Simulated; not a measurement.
# What r²SCAN and CCSD(T) cost for C3H6F3NSi2

C3H6F3NSi2 (SMILES C#CN([SiH3])[SiH2]C(F)(F)F) has 15 atoms, and is taken here as neutral and with spin multiplicity 1. A run at the CCSD(T)/def2-SVP level (164 basis functions) needed 3.0 min, on 2 threads of an Intel Xeon at 2.5 GHz (Skylake/Cascade Lake). Every run below took under five minutes.

Neighbour distances include: Si–N 1.76 to 1.79 Å, Si–C 1.94 Å, C–F 1.35 Å, C–N 1.36 Å. Single points, computed with an electronic-structure code. Hardware for each run: 2 threads of an Intel Xeon at 2.5 GHz (Skylake/Cascade Lake).
- MP2 (def2-TZVPP, 385 functions; 17 frozen orbitals): 50 s; energy −1049.57071 hartree, correlation energy −1.64888 hartree
- CCSD(T) (def2-SVP, 164 functions; 17 frozen orbitals): 3.0 min; energy −1048.52562 hartree, correlation energy −1.38361 hartree

No ratio is drawn from the two times, since the runs differ in settings.

Another geometry was used too. Neighbour distances include: Si–N 1.73 to 1.78 Å, Si–C 1.94 Å, C–F 1.35 Å, C–N 1.35 Å. Single point, computed with an electronic-structure code. Settings: def2-SVP (164 functions); no search from other starts. r²SCAN-D4 took 7.2 s on 2 threads of an Intel Xeon at 2.5 GHz (Skylake/Cascade Lake). Result: energy −1050.32978 hartree, HOMO–LUMO gap 5.15 eV.

The CCSD(T)/def2-SVP run was launched with `dft run input.yaml --threads 2 --pin off --max-ram 5220MiB --events-out events.jsonl --progress --plain --runs-dir runs`.

Times are wall-clock times, each measured once on a host shared with other jobs, which makes it rough. The program was a development build of December 2026, and later builds may differ in speed. Unless noted, its times include a search for a lower state from other starts. Results belong to these settings; their convergence is not shown here.
